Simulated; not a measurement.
# The cost of calculations on CuAlH4SO

CuAlH4SO has 8 atoms, and is taken here as neutral and with spin multiplicity 1. A run at the r²SCAN-D4/def2-SVP level (101 basis functions) took 1.8 s, on 2 threads of an Intel Xeon at 2.7 GHz. Every run below took under ten seconds.

Neighbour distances include: Cu–Al 2.34 Å, Al–O 1.64 Å, Cu–H 1.55 Å, S–H 1.33 Å. No bond of normal length joins CuAlH2O and H2S, which come within 3.06 Å. Single points, run with an electronic-structure code. Hardware for each run: 2 threads of an Intel Xeon at 2.7 GHz.

| Method | Basis | Energy (hartree) | Wall time | Notes |
| --- | --- | --- | --- | --- |
| r²SCAN-D4 | def2-SVP (101 functions) | −2358.19470 | 1.8 s | no search from other starts |
| HF | STO-3G (45 functions) | −2328.61227 | 3.0 s |  |

No cost ratio is given, since the runs differ in settings.

The r²SCAN-D4/def2-SVP run was launched with `dft run input.yaml --threads 2 --pin off --max-ram 4350MiB --events-out events.jsonl --progress --plain --runs-dir runs`.

Times are wall-clock times, each measured once on a host shared with other jobs, which makes it rough. The times of the program are those of a development build of December 2026. Unless noted, its times include a search for a lower state from other starts. The results hold for the settings shown, and need not be converged.
